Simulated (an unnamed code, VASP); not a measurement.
# NaTlTe2: results and run times by method

The system is a crystal of composition NaTlTe2. A run at the HSE06 level (4 atoms, 6×6×2 k mesh) finished in 2.2 min in the unnamed code, on 4 threads of an Arm Neoverse N1.

Cell: 4 atoms, space group P3m1, edges of 4.783, 4.783 and 8.186 Å, angles of 90°, 90° and 120°, 40.55 Å³ per atom. Single points with forces and stress, run with the unnamed code. Settings: no spin polarisation.
- PBE (plane waves to 420 eV with PAW; 6×6×2 mesh; also fields on a grid): 4.8 s on 4 threads of an Arm Neoverse N1; no gap, pressure 0.8 GPa, largest force 0.188 eV/Å
- r²SCAN (plane waves to 500 eV with PAW; 6×6×4 mesh; also bands on a path and fields on a grid): 39 s on 2 threads of an Intel Xeon at 2.5 GHz (Skylake/Cascade Lake); no gap, pressure 0.0 GPa, largest force 0.002 eV/Å
- HSE06 (plane waves to 420 eV with PAW; 6×6×2 mesh): 2.2 min on 4 threads of an Arm Neoverse N1; no gap, pressure −0.2 GPa, largest force 0.117 eV/Å
- PBE0 (plane waves to 420 eV with PAW; 6×6×2 mesh): 7.6 min on 2 threads of an Intel Xeon at 2.5 GHz (Skylake/Cascade Lake); no gap, pressure −0.3 GPa, largest force 0.139 eV/Å

No ratio to PBE is drawn for r²SCAN, HSE06 or PBE0, since the runs differ in hardware or settings.

Starting cell: 4 atoms, space group P3m1, edges of 4.860, 4.860 and 8.243 Å, angles of 90°, 90° and 120°, 42.15 Å³ per atom. Relaxations of cell and atoms, computed with VASP 6.6.1. Settings: a 6×6×4 k mesh; no spin polarisation.
- LDA (plane waves to 500 eV with PAW (Na_pv, Te, Tl_d)): relaxed volume 37.89 Å³/atom, no gap
- r²SCAN (plane waves to 550 eV with PAW (Na_pv, Te, Tl_d)): relaxed volume 40.46 Å³/atom, no gap

r²SCAN includes a first relaxation with PBE.

The HSE06 run was launched with `dft run input.yaml --threads 4 --pin off --max-ram 3686MiB --backend cpu --events-out ev --progress --plain --runs-dir out`.

Times are wall-clock times, each measured once on a shared host, where other jobs can slow it. The unnamed code was a development build of December 2026, and later builds may differ in speed. Results belong to these settings; their convergence is not shown here.
